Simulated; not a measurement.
Timings for C2H9AlNP: LDA, CCSD(T) and more

C2H9AlNP (SMILES CN(P)[CH2][AlH2]) has 14 atoms, and is taken here as neutral and with spin multiplicity 1. A run at the CCSD(T)/def2-TZVPP level (303 basis functions) took 7.2 min, on 4 threads of an Intel Xeon Platinum 8488C (Sapphire Rapids). Every run below took under ten minutes.

Neighbour distances include: P–N 1.73 Å, Al–C 1.98 Å, C–N 1.45 to 1.46 Å, P–H 1.43 to 1.45 Å. Single points, computed with an electronic-structure code. Each run used 4 threads of an Intel Xeon Platinum 8488C (Sapphire Rapids).

Method        Basis                        Energy (hartree)  Correlation energy (hartree)  HOMO–LUMO gap (eV)  Dipole (D)  Wall time  Notes
LDA           def2-TZVPP (303 functions)   −716.63559        –                             2.50                –           1.6 s
revPBE-D4     def2-TZVPP (303 functions)   −720.05500        –                             2.76                –           2.1 s
B97M-V        def2-TZVPP (303 functions)   −720.03353        –                             3.25                –           7.5 s
r²SCAN-D4     def2-TZVPP (303 functions)   −720.04510        –                             3.17                1.70        4.1 s      also forces
CAM-B3LYP-D4  def2-TZVPP (303 functions)   −720.13067        –                             7.10                –           3.9 s
HSE06-D4      def2-TZVPP (303 functions)   −719.75832        –                             3.97                –           3.5 s
PBE0-D4       def2-TZVPP (303 functions)   −719.78039        –                             4.74                –           3.2 s
B2PLYP        def2-TZVPP (303 functions)   −719.81370        –                             –                   –           6.0 s      13 frozen orbitals
MP2           aug-cc-pVTZ (445 functions)  −718.92420        −0.82300                      –                   –           35 s       13 frozen orbitals; also forces
RPA@PBE       def2-TZVPP (303 functions)   −719.43594        −1.40303                      –                   –           5.5 s      13 frozen orbitals
CCSD(T)       def2-TZVPP (303 functions)   −719.00028        −0.90246                      –                   –           7.2 min    13 frozen orbitals

At the same numerical settings on the same kind of machine, B2PLYP/def2-TZVPP took about 3.9 times as long as LDA/def2-TZVPP, RPA@PBE/def2-TZVPP about 3.6 times and CCSD(T)/def2-TZVPP about 280 times. No ratio to LDA/def2-TZVPP is drawn for r²SCAN-D4/def2-TZVPP or MP2/aug-cc-pVTZ, since the runs differ in settings.

The CCSD(T)/def2-TZVPP run was launched with:
    dft run in.yaml --threads 4 --pin off --events-out ev --progress --plain --max-ram 10444MiB

Each time is the wall time of a single run on a shared host, where other jobs can slow it. The program was a development build of December 2026, and later builds may differ in speed. Unless noted, its times include a search for a lower state from other starts. Results belong to these settings; their convergence is not shown here.
